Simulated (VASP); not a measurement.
# What PBEsol and r²SCAN cost for CeCuSi

The system is a crystal of composition CeCuSi. A run at the r²SCAN level (6 atoms, 6×6×3 k mesh) needed 17 min in VASP, with 1 MPI rank on an Intel Xeon.

Cell: 6 atoms, space group P6_3/mmc, edges of 4.319, 4.319 and 7.412 Å, angles of 90°, 90° and 60°, 19.95 Å³ per atom. Single point with forces and stress, run with VASP 6.6.1. Settings: plane waves to 800 eV with PAW (Ce, Cu, Si); a 6×6×3 k mesh; no spin polarisation. r²SCAN took 17 min with 1 MPI rank on an Intel Xeon. Result: no gap, pressure −3.1 GPa.

The time of r²SCAN includes a first step with PBE, which took 4.5 min.

Another cell: 6 atoms, space group P6_3/mmc, edges of 4.296, 4.296 and 7.373 Å, angles of 90°, 90° and 60°, 19.64 Å³ per atom. Single point with forces and stress, computed with VASP 6.6.1. Settings: plane waves to 600 eV with PAW (Ce, Cu, Si); a 5×5×3 k mesh; no spin polarisation. PBEsol+U (U = 6.91 eV on Ce, 5.07 eV on Cu) took 4.6 min with 1 MPI rank on an Intel Xeon Platinum 8488C (Sapphire Rapids). Result: no gap, pressure −3.8 GPa.

Each step of the r²SCAN run was launched with `mpirun -np 1 vasp_std > vasp.out`.

Each time is the wall time of a single run on a host shared with other jobs, which makes it rough. Results belong to these settings; their convergence is not shown here.
